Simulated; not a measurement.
AlSi2H6Br at 11 levels of theory: results, times and hardware

AlSi2H6Br has 10 atoms, and is taken here as neutral and with spin multiplicity 1. A run at the CCSD(T)/def2-TZVPP level (258 basis functions) took 71 s, on 4 threads of an Intel Xeon Platinum 8488C (Sapphire Rapids).

Neighbour distances include: Si–Br 2.38 Å, Al–Br 2.63 Å, Si–Si 2.34 Å, Al–Si 2.41 Å. Single points, computed with an electronic-structure code. Hardware for each run: 4 threads of an Intel Xeon Platinum 8488C (Sapphire Rapids).

Method      Basis                       Energy (hartree)  Correlation energy (hartree)  HOMO–LUMO gap (eV)  Dipole (D)  Wall time  Notes
BLYP-D4     def2-TZVPP (258 functions)  −3399.25616       –                             3.87                –           1.4 s
revPBE-D4   def2-TZVPP (258 functions)  −3398.85821       –                             3.89                –           1.5 s
B97M-V      def2-TZVPP (258 functions)  −3398.56768       –                             4.27                –           5.5 s
r²SCAN-D4   def2-TZVPP (258 functions)  −3399.13421       –                             4.27                1.46        3.0 s      also forces
HSE06-D4    def2-TZVPP (258 functions)  −3398.56243       –                             4.91                –           2.8 s
PBE0-D4     def2-TZVPP (258 functions)  −3398.57833       –                             5.67                –           2.4 s
r²SCANh-D4  def2-TZVPP (258 functions)  −3399.12912       –                             4.93                –           3.3 s
B2PLYP      def2-TZVPP (258 functions)  −3398.47663       –                             –                   –           4.2 s      24 frozen orbitals
MP2         def2-QZVPP (479 functions)  −3396.77449       −0.95327                      –                   –           18 s       24 frozen orbitals
RPA@PBE     def2-TZVPP (258 functions)  −3396.77111       −1.09014                      –                   –           3.7 s      24 frozen orbitals
CCSD(T)     def2-TZVPP (258 functions)  −3396.44073       −0.69341                      –                   –           71 s       24 frozen orbitals

With matching settings and hardware, B2PLYP/def2-TZVPP took about 3.0 times as long as BLYP-D4/def2-TZVPP, RPA@PBE/def2-TZVPP about 2.6 times and CCSD(T)/def2-TZVPP about 51 times. No ratio to BLYP-D4/def2-TZVPP is drawn for r²SCAN-D4/def2-TZVPP or MP2/def2-QZVPP, since the runs differ in settings.

The CCSD(T)/def2-TZVPP run was launched with:
    dft run in.yaml --threads 4 --pin off --events-out ev --progress --plain --max-ram 10444MiB

Each time is the wall time of a single run on a shared host, where other jobs can slow it. The times of the program are those of a development build of December 2026. Unless noted, its times include a search for a lower state from other starts. The results hold for the settings shown, and need not be converged.
